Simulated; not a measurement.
# What PBE and CCSD(T) cost for SiH4O2Cl3F

SiH4O2Cl3F has 11 atoms, and is taken here as neutral and with spin multiplicity 1. A run at the CCSD(T)/def2-TZVPP level (317 basis functions) finished in 14 s, on one NVIDIA H100 GPU and 5 threads of an AMD EPYC 7R13 (Zen 3). Every run below took under a minute.

Neighbour distances: Si–Cl 2.05 to 2.17 Å, Si–F 1.66 Å, Si–O 1.82 Å, O–H 0.96 to 1.03 Å. No bond of normal length joins SiH2OCl3F and H2O, which come within 1.51 Å. The geometry need not be a minimum. Single points, run with an electronic-structure code.

| Method | Basis | Energy (hartree) | Correlation energy (hartree) | HOMO–LUMO gap (eV) | Wall time | Hardware | Notes |
| --- | --- | --- | --- | --- | --- | --- | --- |
| BLYP-D4 | def2-TZVPP (317 functions) | −1923.16073 | – | – | 13 s | 1 × NVIDIA H100 + 5 threads, AMD EPYC 7R13 (Zen 3) |  |
| PBE-D4 | def2-TZVPP (317 functions) | −1922.23607 | – | – | 12 s | 1 × NVIDIA H100 + 5 threads, AMD EPYC 7R13 (Zen 3) |  |
| B97M-V | def2-TZVPP (317 functions) | −1922.67884 | – | – | 15 s | 1 × NVIDIA H100 + 5 threads, AMD EPYC 7R13 (Zen 3) |  |
| r²SCAN-D4 | def2-TZVPP (317 functions) | −1922.97145 | – | – | 14 s | 1 × NVIDIA H100 + 5 threads, AMD EPYC 7R13 (Zen 3) |  |
| HF | STO-3G (55 functions) | −1897.52463 | – | – | 0.35 s | 5 threads, AMD EPYC 7R13 (Zen 3) |  |
| B3LYP-D4 | def2-TZVPP (317 functions) | −1923.27149 | – | – | 14 s | 1 × NVIDIA H100 + 5 threads, AMD EPYC 7R13 (Zen 3) |  |
| PBE0-D4 | def2-TZVPP (317 functions) | −1922.37370 | – | 7.78 | 13 s | 1 × NVIDIA H100 + 5 threads, AMD EPYC 7R13 (Zen 3) |  |
| ωB97M-V | def2-TZVPP (317 functions) | −1923.04184 | – | – | 16 s | 1 × NVIDIA H100 + 5 threads, AMD EPYC 7R13 (Zen 3) |  |
| B2PLYP | def2-TZVPP (317 functions) | −1922.53453 | – | – | 11 s | 1 × NVIDIA H100 + 5 threads, AMD EPYC 7R13 (Zen 3) | 23 frozen orbitals |
| MP2 | def2-QZVPP (571 functions) | −1920.97375 | −1.60699 | – | 13 s | 1 × NVIDIA H100 + 5 threads, AMD EPYC 7R13 (Zen 3) | 23 frozen orbitals |
| RPA@PBE | def2-TZVPP (317 functions) | −1921.50885 | −2.29106 | – | 11 s | 1 × NVIDIA H100 + 5 threads, AMD EPYC 7R13 (Zen 3) | 23 frozen orbitals |
| CCSD(T) | def2-TZVPP (317 functions) | −1920.88461 | −1.57709 | – | 14 s | 1 × NVIDIA H100 + 5 threads, AMD EPYC 7R13 (Zen 3) | 23 frozen orbitals |

No ratio to PBE-D4/def2-TZVPP is drawn for the higher levels, because of different settings or a GPU on a shared host. A busy host probably lengthened several of these runs.

The CCSD(T)/def2-TZVPP run was launched with `dft run in.yaml --threads 5 --pin off --events-out ev --progress --plain --max-ram 66560MiB --backend cuda --devices 0, --max-vram 37GiB`.

Each time is the wall time of a single run on a shared host, where other jobs can slow it. Other jobs may have used the GPU too. The program was a development build of December 2026, and later builds may differ in speed. Unless noted, its times include a search for a lower state from other starts. The results hold for the settings shown, and need not be converged.
